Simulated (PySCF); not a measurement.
# What PBE and PBE0 cost for C4H6N2

C4H6N2 has 12 atoms, and is taken here with a charge of −1 and with spin multiplicity 2. A run at the PBE0-D3(BJ)/ma-def2-TZVP level (246 basis functions) took 42 s in PySCF, on 1 thread of an Arm Neoverse N1. Every run below took under a minute.

Neighbour distances: C–N 1.31 to 1.38 Å, C–C 1.38 to 1.49 Å, N–H 1.01 Å, C–H 1.09 to 1.10 Å. Single points, computed with PySCF 2.14.0 (with in-house routines). Settings: ma-def2-TZVP (246 functions); unrestricted; density fitting. Each run used 1 thread of an Arm Neoverse N1.

| Method | Energy (hartree) | Wall time |
| --- | --- | --- |
| PBE-D3(BJ) | −265.30742 | 57 s |
| PBE0-D3(BJ) | −265.31966 | 42 s |

No ratio is drawn from the two times, because of possibly different loads on the hosts. The highest filled level lies above zero in at least one run, where the extra charge is then held only by the finite basis.

Each time is the wall time of a single run on a host shared with other jobs, which makes it rough. The results hold for the settings shown, and need not be converged.
